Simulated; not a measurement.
# Tb2GeSi: results and run times by method

The system is a crystal of composition Tb2GeSi. A run at the r²SCAN level (4 atoms, 6×6×6 k mesh) finished in 2.1 min, on 4 threads of an Intel Xeon at 2.7 GHz. Every run below took under five minutes.

Cell: 4 atoms, space group Amm2, edges of 3.917, 4.254 and 5.723 Å, angles of 111.8°, 90° and 90°, 22.13 Å³ per atom. Single points with forces, stress and populations, computed with an electronic-structure code. Settings: a 6×6×6 k mesh; spin-polarised. Each one ran with 4 threads of an Intel Xeon at 2.7 GHz.
- PBE+U (plane waves to 420 eV with PAW; U = 6 eV on Tb): 98 s; no gap, pressure 1.6 GPa, net moment 12.64 μB
- PBEsol+U (plane waves to 420 eV with PAW; U = 6 eV on Tb): 75 s; no gap, pressure −1.8 GPa, net moment 12.62 μB
- r²SCAN (plane waves to 500 eV with PAW): 2.1 min; no gap, pressure 1.0 GPa, net moment 12.66 μB

No ratio to PBE+U is drawn for r²SCAN, since the runs differ in settings.

The r²SCAN run was launched with `dft run input.yaml --threads 4 --pin off --max-ram 6144MiB --backend cpu --events-out ev --progress --plain --runs-dir out`.

Each time is the wall time of a single run on a host shared with other jobs, which makes it rough. The times of the program are those of a development build of December 2026. Some runs may not have reached the lowest state. The results hold for the settings shown, and need not be converged.
